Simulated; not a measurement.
# Timings for Ba8Ti8CuO24: PBE, HSE06 and more

The system is a supercell of composition Ba8Ti8CuO24 with a charge of +1 per cell. A run at the HSE06 level (41 atoms, 1×1×1 shifted k mesh) needed 33 s, on 8 threads of an Intel Xeon 6975P-C (Granite Rapids). Every run below took under a minute.

Cell: 41 atoms, edges of 7.969, 7.969 and 8.411 Å, angles of 90°, 13.03 Å³ per atom. Single points with forces, computed with an electronic-structure code. Settings: no spin polarisation. Each one ran with 8 threads of an Intel Xeon 6975P-C (Granite Rapids).
- PBE (plane waves to 420 eV with PAW (an earlier set); 2×2×2 shifted mesh): 6.0 s; gap 1.37 eV, largest force 0.093 eV/Å
- r²SCAN (plane waves to 500 eV with PAW (an earlier set); 1×1×1 shifted mesh): 4.4 s; gap 1.63 eV, largest force 0.287 eV/Å
- HSE06 (plane waves to 420 eV with PAW (an earlier set); 1×1×1 shifted mesh): 33 s; gap 3.02 eV, largest force 0.518 eV/Å

No ratio to PBE is drawn for r²SCAN or HSE06, since the runs differ in settings.

The HSE06 run was launched with `dft run input.yaml --threads 8 --pin off --max-ram 19783MiB --backend cpu --events-out ev --progress --plain --runs-dir out`.

Each time is the wall time of a single run on a shared host, where other jobs can slow it. The program was a development build of December 2026, and later builds may differ in speed. Gaps lie between the cell's highest filled and lowest empty level on the k mesh. The 1×1×1 mesh is coarse, and a denser one would cost more. The results hold for the settings shown, and need not be converged.
